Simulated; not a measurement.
# How long does CCSD(T) take for Au2Se?

Au2Se has 3 atoms, and is taken here with a charge of +1 and with spin multiplicity 2. A run at the CCSD(T)/def2-TZVP level (128 basis functions) needed 83 s, on 4 threads of an Intel Xeon at 2.5 GHz, building on an earlier run. Every run below took under five minutes.

Neighbour distances: Au–Se 2.32 Å. Single points, run with an electronic-structure code. Settings: def2-TZVP (128 functions); unrestricted; no search from other starts; core potential; started from an earlier run. Each run used 4 threads of an Intel Xeon at 2.5 GHz.

| Method | Energy (hartree) | Correlation energy (hartree) | Wall time | Notes |
| --- | --- | --- | --- | --- |
| PBE-D4 | −2672.51645 | – | 11 s | also forces |
| revPBE-D4 | −2672.77258 | – | 6.5 s |  |
| r²SCAN-D4 | −2672.89022 | – | 18 s |  |
| BHLYP-D4 | −2672.50497 | – | 19 s |  |
| HSE06-D4 | −2672.49752 | – | 12 s |  |
| LC-ωPBE | −2672.47570 | – | 11 s |  |
| PBE-QIDH | −2671.79224 | – | 20 s | 9 frozen orbitals |
| RPA@PBE | −2670.58188 | −1.43392 | 12 s | 9 frozen orbitals |
| CCSD(T) | −2670.27041 | −1.03444 | 83 s | 9 frozen orbitals |

No ratio to PBE-D4 is drawn for the higher levels, since the runs differ in settings.

The CCSD(T) run was launched with `dft run in.yaml --threads 4 --pin off --events-out ev --progress --plain --max-ram 3916MiB`.

Each time is the wall time of a single run on a shared host, where other jobs can slow it. The program was a development build of December 2026, and later builds may differ in speed. The results hold for the settings shown, and need not be converged.
